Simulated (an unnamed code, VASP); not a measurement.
# Timings for HBr: PBE, G₀W₀@PBE and more

The system is a crystal of composition HBr. A run at the G₀W₀@PBE level (2 atoms, 6×6×6 k mesh) finished in 2.6 min in the unnamed code, on one NVIDIA H100 GPU and 2 threads of an AMD EPYC 7R13 (Zen 3).

Cell: 2 atoms, space group I4/mmm, edges of 5.083, 3.963 and 3.963 Å, angles of 79.8°, 50.1° and 50.1°, 21.56 Å³ per atom. Single points, run with the unnamed code. Settings: no spin polarisation.

| Method | Basis | k mesh | Gap (eV) | Pressure (GPa) | Wall time | Hardware | Notes |
| --- | --- | --- | --- | --- | --- | --- | --- |
| PBE | PAW, 420 eV | 6×6×6 | 1.06 | 1.7 | 0.30 s | 4 threads, AMD EPYC 9R45 (Zen 5) | also forces and stress |
| r²SCAN | PAW, 500 eV | 10×10×10 | 1.42 | 0.5 | 6.0 s | 2 threads, AMD EPYC 7R13 (Zen 3) | also forces, stress and bands on a path |
| HSE06 | PAW, 420 eV | 6×6×6 | 2.18 | 1.0 | 91 s | 1 × NVIDIA H100 + 1 thread, AMD EPYC 7R13 (Zen 3) | also forces, stress and bands on a path |
| PBE0 | PAW, 420 eV | 6×6×6 | 2.87 | 0.9 | 70 s | 2 threads, AMD EPYC 7R13 (Zen 3) | also forces, stress and bands on a path |
| G₀W₀@HSE06 | PAW, 420 eV | 6×6×6 | 3.10 | – | 3.0 min | 1 × NVIDIA H100 + 2 threads, AMD EPYC 7R13 (Zen 3) | 236 empty bands; screening to 180 eV; contour deformation |
| G₀W₀@PBE | PAW, 420 eV | 6×6×6 | 2.58 | – | 2.6 min | 1 × NVIDIA H100 + 2 threads, AMD EPYC 7R13 (Zen 3) | 236 empty bands; screening to 180 eV; contour deformation |
| G₀W₀@PBE0 | PAW, 420 eV | 6×6×6 | 3.35 | – | 5.6 min | 1 × NVIDIA H100 + 2 threads, AMD EPYC 7R13 (Zen 3) | 236 empty bands; screening to 180 eV; contour deformation |

No ratio to PBE is drawn for the higher levels, since the runs differ in hardware and settings. The gap is 1.12 eV wider with HSE06 than with PBE. The 3.10 eV of G₀W₀@HSE06 is a quasiparticle gap; its starting point has 2.18 eV.

Starting cell: 2 atoms, space group Fmmm, edges of 4.140, 4.112 and 3.958 Å, angles of 61.7°, 61° and 57.3°, 23.74 Å³ per atom. Relaxations of cell and atoms, run with VASP 6.6.1. Settings: no spin polarisation.

| Method | Basis | k mesh | Relaxed volume (Å³/atom) | Gap (eV) | Hardware |
| --- | --- | --- | --- | --- | --- |
| PBE | PAW (Br, H), 520 eV | 8×8×8 | 26.14 | 1.36 | 1 MPI rank, AMD EPYC 7R13 (Zen 3) |
| r²SCAN | PAW (Br, H), 550 eV | 9×9×9 | 22.97 | 1.62 | 1 MPI rank, Intel Xeon Platinum 8488C (Sapphire Rapids) |

r²SCAN includes a first relaxation with PBE.

Each step of the r²SCAN (VASP) run was launched with `mpirun -np 1 vasp_std > vasp.out`.

Each time is the wall time of a single run on a host shared with other jobs, which makes it rough. Other jobs may have used the GPU too. The times of the unnamed code are those of a development build of December 2026. Gaps are read on the k mesh, which can miss the band edges. The results hold for the settings shown, and need not be converged.
